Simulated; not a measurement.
# InGa7N8: results and run times by method

The system is a periodic cell of composition InGa7N8. A relaxation of cell and atoms at the r²SCAN level (16 atoms, 4×4×4 k mesh) needed 26 s, on 8 threads of an AMD EPYC 9R45 (Zen 5). Every run below took under five minutes.

Starting cell: 16 atoms, space group P1, edges of 5.585, 5.585 and 6.449 Å, angles of 90°, 106.8° and 99.6°, 11.85 Å³ per atom. Relaxations of cell and atoms, computed with an electronic-structure code. Settings: a 4×4×4 k mesh; no spin polarisation.
- PBE (plane waves to 420 eV with PAW (an earlier set)): 64 s on 8 threads of an Arm Neoverse V1; relaxed volume 12.25 Å³/atom, gap 1.14 eV
- PBEsol (plane waves to 420 eV with PAW (an earlier set)): 64 s on 8 threads of an Arm Neoverse V1; relaxed volume 11.84 Å³/atom, gap 1.28 eV
- r²SCAN (plane waves to 500 eV with PAW (an earlier set)): 26 s on 8 threads of an AMD EPYC 9R45 (Zen 5); relaxed volume 11.85 Å³/atom, gap 1.71 eV

No ratio to PBE is drawn for r²SCAN, since the runs differ in hardware and settings.

The r²SCAN run was launched with `dft run input.yaml --threads 8 --pin off --max-ram 22528MiB --backend cpu --events-out ev --progress --plain --runs-dir out`.

Each time is the wall time of a single run on a host shared with other jobs, which makes it rough. The program was a development build of December 2026, and later builds may differ in speed. Gaps are read on the k mesh, which can miss the band edges. Results belong to these settings; their convergence is not shown here.
